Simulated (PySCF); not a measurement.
What M06-2X and M06 cost for CH4GaSe

CH4GaSe has 7 atoms, and is taken here with a charge of +1 and with spin multiplicity 1. A run at the M06/def2-TZVPP level (183 basis functions) finished in 25 s in PySCF, on 1 thread of an Intel Xeon Platinum 8259CL (Cascade Lake). Every run below took under a minute.

Neighbour distances: Ga–Se 2.85 Å, C–Se 1.95 Å, Se–H 1.48 Å, C–H 1.10 Å. Single points, computed with PySCF 2.14.0 (with in-house routines). Settings: density fitting. Each one ran with 1 thread of an Intel Xeon Platinum 8259CL (Cascade Lake).

Method  Basis                       Energy (hartree)  HOMO–LUMO gap (eV)  Wall time
M06     def2-TZVPP (183 functions)  −4366.56787       4.82                25 s
M06-2X  def2-TZVP (151 functions)   −4366.69428       6.65                14 s

No ratio is drawn from the two times, since the runs differ in settings.

Times are wall-clock times, each measured once on a shared host, where other jobs can slow it. The results hold for the settings shown, and need not be converged.
